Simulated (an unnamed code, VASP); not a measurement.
# LiHf2As3: results and run times by method

The system is a crystal of composition LiHf2As3. A relaxation of cell and atoms at the r²SCAN+rVV10 level (6 atoms, 8×8×8 k mesh) finished in 3.2 min in the unnamed code, on 2 threads of an AMD EPYC 7R13 (Zen 3).

Starting cell: 6 atoms, space group Immm, edges of 6.633 Å, angles of 147.1°, 132.5° and 59°, 19.31 Å³ per atom. Relaxation of cell and atoms, run with the unnamed code. Settings: plane waves to 500 eV with PAW; an 8×8×8 k mesh; no spin polarisation. r²SCAN+rVV10 took 3.2 min on 2 threads of an AMD EPYC 7R13 (Zen 3). Result: relaxed volume 19.76 Å³/atom, no gap.

The cell is the same as at the start above. Single point with forces and stress, run with VASP 6.6.1. Settings: plane waves to 750 eV with PAW (As, Hf_pv, Li_sv); an 8×8×8 k mesh; no spin polarisation; PBEsol with 1 MPI rank on an AMD EPYC (Zen 5). Result: no gap, pressure 0.0 GPa, largest force 0.010 eV/Å.

The r²SCAN+rVV10 run was launched with `dft run input.yaml --threads 2 --pin off --max-ram 29491MiB --backend cpu --events-out ev --progress --plain --runs-dir out`.

Times are wall-clock times, each measured once on a shared host, where other jobs can slow it. The unnamed code was a development build of December 2026, and later builds may differ in speed. Results belong to these settings; their convergence is not shown here.
